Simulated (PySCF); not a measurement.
Timings for C7H7NO: revPBE and PBE0

C7H7NO (SMILES C=CC1(C#N)CCC1=O) has 16 atoms, and is taken here as neutral and with spin multiplicity 1. An NMR calculation at the PBE0/pcSseg-1 level (188 basis functions) finished in 29 s in PySCF, on 1 thread of an Intel Xeon Platinum 8375C (Ice Lake). Every run below took under five minutes.

Neighbour distances: C–O 1.19 Å, C–N 1.14 Å, C–C 1.32 to 1.55 Å, C–H 1.08 to 1.09 Å. NMR calculations with field gradients, run with PySCF 2.14.0 (with in-house routines). Settings: pcSseg-1 (188 functions); density fitting. Hardware for each run: 1 thread of an Intel Xeon Platinum 8375C (Ice Lake).

Method  Mean C shielding (ppm)  Mean H shielding (ppm)  HOMO–LUMO gap (eV)  Wall time  Notes
revPBE  81.3                    27.59                   3.76                70 s       also a triplet excitation
PBE0    83.3                    27.49                   6.25                29 s

No ratio is drawn from the two times, since the runs differ in settings.

Each time is the wall time of a single run on a host shared with other jobs, which makes it rough. Results belong to these settings; their convergence is not shown here.
